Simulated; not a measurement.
# Timings for CClInO: r²SCAN, CCSD(T) and more

CClInO (SMILES O=[C-][In][Cl]) has 4 atoms, and is taken here with a charge of −1 and with spin multiplicity 2. A run at the CCSD(T)/def2-SVPD level (102 basis functions) took 41 s, on 2 threads of an Intel Xeon Platinum 8259CL (Cascade Lake). Every run below took under a minute.

Neighbour distances: In–Cl 2.64 Å, In–C 2.44 Å, C–O 1.18 Å. Single points, run with an electronic-structure code. Settings: unrestricted; core potential. Each one ran with 2 threads of an Intel Xeon Platinum 8259CL (Cascade Lake).

| Method | Basis | Energy (hartree) | Correlation energy (hartree) | Wall time | Notes |
| --- | --- | --- | --- | --- | --- |
| PBE0 | def2-TZVPD (179 functions) | −763.54089 | – | 13 s | also forces |
| MP2 | def2-TZVPPD (184 functions) | −762.42492 | −0.84299 | 36 s | 11 frozen orbitals |
| CCSD(T) | def2-SVPD (102 functions) | −761.88541 | −0.58805 | 41 s | 11 frozen orbitals |

No ratio to PBE0/def2-TZVPD is drawn for MP2/def2-TZVPPD or CCSD(T)/def2-SVPD, since the runs differ in settings. The highest filled level lies above zero in at least one run, where the extra charge is then held only by the finite basis.

Another geometry was used too. Neighbour distances: In–Cl 2.64 Å, In–C 2.42 Å, C–O 1.22 Å. Single point, computed with an electronic-structure code. Settings: def2-SVPD (102 functions); unrestricted; no search from other starts; core potential. r²SCAN-D4 took 6.9 s on 2 threads of an Intel Xeon Platinum 8259CL (Cascade Lake). Result: energy −763.51050 hartree.

The highest filled level lies above zero in at least one run, where the extra charge is then held only by the finite basis.

The CCSD(T)/def2-SVPD run was launched with `dft run input.yaml --threads 2 --pin off --max-ram 4350MiB --events-out events.jsonl --progress --plain --runs-dir runs`.

Times are wall-clock times, each measured once on a host shared with other jobs, which makes it rough. The times of the program are those of a development build of December 2026. Unless noted, its times include a search for a lower state from other starts. Results belong to these settings; their convergence is not shown here.
